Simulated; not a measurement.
# What HF and r²SCAN cost for LiBeB3H4

LiBeB3H4 has 9 atoms, and is taken here as neutral and with spin multiplicity 1. A run at the r²SCAN-D4/def2-SVP level (80 basis functions) took 1.1 s, on 2 threads of an Arm Neoverse V2.

Neighbour distances include: B–B 1.59 to 1.66 Å, Be–B 1.89 to 1.91 Å, Li–B 2.10 Å, Li–Be 2.61 Å. Single points, run with an electronic-structure code. Hardware for each run: 2 threads of an Arm Neoverse V2.

| Method | Basis | Energy (hartree) | Wall time | Notes |
| --- | --- | --- | --- | --- |
| r²SCAN-D4 | def2-SVP (80 functions) | −99.01383 | 1.1 s | no search from other starts |
| HF | STO-3G (29 functions) | −97.09613 | 0.10 s |  |

No ratio is drawn from the two times, since the runs differ in settings.

The r²SCAN-D4/def2-SVP run was launched with `dft run input.yaml --threads 2 --pin off --max-ram 4350MiB --events-out events.jsonl --progress --plain --runs-dir runs`.

Each time is the wall time of a single run on a shared host, where other jobs can slow it. The program was a development build of December 2026, and later builds may differ in speed. Unless noted, its times include a search for a lower state from other starts. Results belong to these settings; their convergence is not shown here.
